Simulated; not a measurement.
# CH5ClFSi2: results and run times by method

CH5ClFSi2 (SMILES F[SiH]1C[SiH2][Cl+]1) has 10 atoms, and is taken here with a charge of +1 and with spin multiplicity 1. A run at the CCSD(T)/def2-SVP level (107 basis functions) took 4.5 s, on 2 threads of an Intel Xeon 6975P-C (Granite Rapids).

Neighbour distances include: Si–Cl 2.25 to 2.27 Å, Si–F 1.59 Å, Si–C 1.85 to 1.87 Å, Si–H 1.47 to 1.48 Å. Single points, run with an electronic-structure code. Each one ran with 2 threads of an Intel Xeon 6975P-C (Granite Rapids).
- PBE0 (def2-TZVPD, 254 functions; also forces): 6.9 s; energy −1179.53878 hartree, HOMO–LUMO gap 8.21 eV
- MP2 (def2-TZVPP, 258 functions; 17 frozen orbitals): 4.8 s; energy −1178.37815 hartree, correlation energy −0.83210 hartree
- CCSD(T) (def2-SVP, 107 functions; 17 frozen orbitals): 4.5 s; energy −1177.70403 hartree, correlation energy −0.70645 hartree

No ratio to PBE0/def2-TZVPD is drawn for MP2/def2-TZVPP or CCSD(T)/def2-SVP, since the runs differ in settings.

Another geometry was used too. Neighbour distances include: Si–Cl 2.19 to 2.28 Å, Si–F 1.59 Å, Si–C 1.91 to 1.92 Å, Si–H 1.44 to 1.45 Å. Single point, run with an electronic-structure code. Settings: def2-SVP (107 functions); no search from other starts. r²SCAN-D4 took 1.4 s on 2 threads of an Intel Xeon 6975P-C (Granite Rapids). Result: energy −1179.38475 hartree, HOMO–LUMO gap 6.45 eV.

The CCSD(T)/def2-SVP run was launched with `dft run input.yaml --threads 2 --pin off --max-ram 4350MiB --events-out events.jsonl --progress --plain --runs-dir runs`.

Each time is the wall time of a single run on a host shared with other jobs, which makes it rough. The times of the program are those of a development build of December 2026. Unless noted, its times include a search for a lower state from other starts. Results belong to these settings; their convergence is not shown here.
